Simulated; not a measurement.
# What HSE06 and PBE0-DH cost for CH5B2Cl

CH5B2Cl has 9 atoms, and is taken here with a charge of +1 and with spin multiplicity 2. A run at the PBE0-DH/aug-pcseg-2 level (303 basis functions) finished in 38 s, on 2 threads of an Arm Neoverse V1. Every run below took under a minute.

Neighbour distances include: B–Cl 1.78 Å, B–C 1.56 Å, B–B 1.66 Å, C–H 1.09 to 1.10 Å. Single points, computed with an electronic-structure code. Settings: unrestricted. Hardware for each run: 2 threads of an Arm Neoverse V1.

| Method | Basis | Energy (hartree) | Wall time | Notes |
| --- | --- | --- | --- | --- |
| HSE06-D4 | STO-3G (29 functions) | −544.31985 | 1.1 s |  |
| PBE0-DH | aug-pcseg-2 (303 functions) | −550.40261 | 38 s | 8 frozen orbitals |

No ratio is drawn from the two times, since the runs differ in settings.

Another geometry was used too. Neighbour distances include: B–Cl 1.79 Å, B–C 1.54 Å, B–B 1.68 Å, C–H 1.06 to 1.09 Å. The geometry need not be a minimum. Single point, computed with an electronic-structure code. Settings: STO-3G (29 functions); unrestricted. BCCD(T) (8 frozen orbitals) took 0.90 s on 2 threads of an Arm Neoverse V1. Result: energy −543.50339 hartree, correlation energy −0.18238 hartree.

The PBE0-DH/aug-pcseg-2 run was launched with `dft run in.yaml --threads 2 --pin off --events-out ev --progress --plain --max-ram 4352MiB`.

Times are wall-clock times, each measured once on a shared host, where other jobs can slow it. The times of the program are those of a development build of December 2026. Unless noted, its times include a search for a lower state from other starts. Results belong to these settings; their convergence is not shown here.
